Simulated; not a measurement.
# The cost of calculations on Rb5H4

Rb5H4 has 9 atoms, and is taken here with a charge of +1 and with spin multiplicity 1. A run at the CCSD(T)/def2-SVP level (140 basis functions) needed 36 s, on 4 threads of an AMD EPYC 7B13 (Zen 3), building on an earlier run. Every run below took under a minute.

Neighbour distances: Rb–Rb 4.09 to 5.30 Å, Rb–H 2.58 to 2.82 Å. Single points, run with an electronic-structure code. Settings: no search from other starts; core potential; started from an earlier run. Hardware for each run: 4 threads of an AMD EPYC 7B13 (Zen 3).
- LDA (def2-TZVP, 189 functions): 1.9 s; energy −122.19658 hartree, HOMO–LUMO gap 1.63 eV
- PBE-D4 (def2-TZVP, 189 functions; also forces): 3.8 s; energy −122.71265 hartree, HOMO–LUMO gap 1.47 eV
- r²SCAN-D4 (def2-TZVP, 189 functions): 5.0 s; energy −122.79761 hartree, HOMO–LUMO gap 2.27 eV
- PBE0-D4 (def2-TZVP, 189 functions): 5.0 s; energy −122.71846 hartree, HOMO–LUMO gap 2.98 eV
- ωB97X-V (def2-TZVP, 189 functions): 14 s; energy −122.70545 hartree, HOMO–LUMO gap 6.48 eV
- CCSD(T) (def2-SVP, 140 functions; no frozen orbitals): 36 s; energy −121.58129 hartree, correlation energy −0.39390 hartree

No ratio to PBE-D4/def2-TZVP is drawn for the higher levels, since the runs differ in settings.

The CCSD(T)/def2-SVP run was launched with `dft run in.yaml --threads 4 --pin off --events-out ev --progress --plain --max-ram 3916MiB`.

Times are wall-clock times, each measured once on a host shared with other jobs, which makes it rough. The program was a development build of December 2026, and later builds may differ in speed. The results hold for the settings shown, and need not be converged.
